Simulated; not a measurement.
# C5H9NSi2: results and run times by method

C5H9NSi2 (SMILES [SiH3][SiH2]c1cccnc1) has 17 atoms, and is taken here as neutral and with spin multiplicity 1. A run at the CCSD(T)/def2-SVP level (165 basis functions) took 56 s, on 4 threads of an Arm Neoverse V1.

Neighbour distances include: Si–Si 2.36 Å, Si–C 1.89 Å, C–N 1.33 Å, C–C 1.40 to 1.41 Å. Single points, run with an electronic-structure code. Each run used 4 threads of an Arm Neoverse V1.
- MP2 (def2-TZVPP, 396 functions; 16 frozen orbitals): 17 s; energy −828.22491 hartree, correlation energy −1.23035 hartree
- CCSD(T) (def2-SVP, 165 functions; 16 frozen orbitals): 56 s; energy −827.63986 hartree, correlation energy −1.12169 hartree

No ratio is drawn from the two times, since the runs differ in settings.

Another geometry was used too. Neighbour distances include: Si–Si 2.31 Å, Si–C 1.89 Å, C–N 1.32 Å, C–C 1.38 to 1.39 Å. Single point, computed with an electronic-structure code. Settings: def2-SVP (165 functions); no search from other starts. r²SCAN-D4 took 3.3 s on 4 threads of an Arm Neoverse V1. Result: energy −829.10494 hartree.

The CCSD(T)/def2-SVP run was launched with `dft run input.yaml --threads 4 --pin off --max-ram 7830MiB --events-out events.jsonl --progress --plain --runs-dir runs`.

Times are wall-clock times, each measured once on a shared host, where other jobs can slow it. The program was a development build of December 2026, and later builds may differ in speed. Unless noted, its times include a search for a lower state from other starts. Results belong to these settings; their convergence is not shown here.
